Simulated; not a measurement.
Timings for InH2SeF3: BLYP, CCSD(T) and more

InH2SeF3 (SMILES [F][In-]([F])([F])[SeH2+]) has 7 atoms, and is taken here as neutral and with spin multiplicity 1. A run at the CCSD(T)/def2-TZVPP level (219 basis functions) finished in 2.6 min, on 4 threads of an Intel Xeon Platinum 8375C (Ice Lake). Every run below took under five minutes.

Neighbour distances: In–Se 2.78 Å, In–F 1.94 to 1.95 Å, Se–H 1.47 Å. Single points, run with an electronic-structure code. Settings: core potential. Each one ran with 4 threads of an Intel Xeon Platinum 8375C (Ice Lake).

Method        Basis                       Energy (hartree)  Correlation energy (hartree)  HOMO–LUMO gap (eV)  Dipole (D)  Wall time  Notes
BLYP-D4       def2-TZVPP (219 functions)  −2892.64301       –                             4.89                –           1.9 s
revPBE-D4     def2-TZVPP (219 functions)  −2892.41745       –                             5.08                –           1.9 s
B97M-V        def2-TZVPP (219 functions)  −2892.11484       –                             5.64                –           7.0 s
r²SCAN-D4     def2-TZVPP (219 functions)  −2892.60075       –                             5.64                5.24        3.7 s      also forces
CAM-B3LYP-D4  def2-TZVPP (219 functions)  −2892.70206       –                             9.62                –           3.2 s
HSE06-D4      def2-TZVPP (219 functions)  −2892.07856       –                             6.62                –           3.3 s
PBE0-D4       def2-TZVPP (219 functions)  −2892.08926       –                             7.38                –           2.7 s
PBE-QIDH      def2-TZVPP (219 functions)  −2891.53223       –                             –                   –           4.7 s      16 frozen orbitals
MP2           def2-QZVPP (402 functions)  −2890.72751       −1.89506                      –                   –           18 s       16 frozen orbitals
RPA@PBE       def2-TZVPP (219 functions)  −2890.63031       −1.95788                      –                   –           4.6 s      16 frozen orbitals
CCSD(T)       def2-TZVPP (219 functions)  −2890.13344       −1.36567                      –                   –           2.6 min    16 frozen orbitals

At the same numerical settings on the same kind of machine, PBE-QIDH/def2-TZVPP took about 2.5 times as long as BLYP-D4/def2-TZVPP, RPA@PBE/def2-TZVPP about 2.5 times and CCSD(T)/def2-TZVPP about 85 times. No ratio to BLYP-D4/def2-TZVPP is drawn for r²SCAN-D4/def2-TZVPP or MP2/def2-QZVPP, since the runs differ in settings.

The CCSD(T)/def2-TZVPP run was launched with:
    dft run in.yaml --threads 4 --pin off --events-out ev --progress --plain --max-ram 10444MiB

Each time is the wall time of a single run on a shared host, where other jobs can slow it. The program was a development build of December 2026, and later builds may differ in speed. Unless noted, its times include a search for a lower state from other starts. The results hold for the settings shown, and need not be converged.
